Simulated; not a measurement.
The cost of calculations on C2H3FInN

C2H3FInN (SMILES F[C]1([InH2])C=N1) has 8 atoms, and is taken here as neutral and with spin multiplicity 3, which need not be its ground state. A run at the B2PLYP/def2-TZVP level (192 basis functions) finished in 1.8 min, on 4 threads of an Arm Neoverse V2. Every run below took under five minutes.

Neighbour distances include: In–C 2.16 Å, C–F 1.39 Å, C–N 1.25 to 1.51 Å, C–C 1.43 Å. Single point with forces, run with an electronic-structure code. Settings: def2-TZVP (192 functions); unrestricted; core potential. B2PLYP (8 frozen orbitals) took 1.8 min on 4 threads of an Arm Neoverse V2. Result: energy −422.18213 hartree.

Another geometry was used too. Neighbour distances: In–C 2.70 Å, C–N 1.57 Å, C–C 1.79 Å, In–H 2.14 to 2.15 Å. No bond of normal length joins F, C2H2InN and H, which come within 1.35 Å. The geometry need not be a minimum. Single point, computed with an electronic-structure code. Settings: x2c-TZVPPall (226 functions); unrestricted. revPBE-D4 took 57 s on 4 threads of an Arm Neoverse V2. Result: energy −6113.25212 hartree.

The B2PLYP/def2-TZVP run was launched with:
    dft run in.yaml --threads 4 --pin off --events-out ev --progress --plain --max-ram 10444MiB

Each time is the wall time of a single run on a host shared with other jobs, which makes it rough. The times of the program are those of a development build of December 2026. Unless noted, its times include a search for a lower state from other starts. Results belong to these settings; their convergence is not shown here.
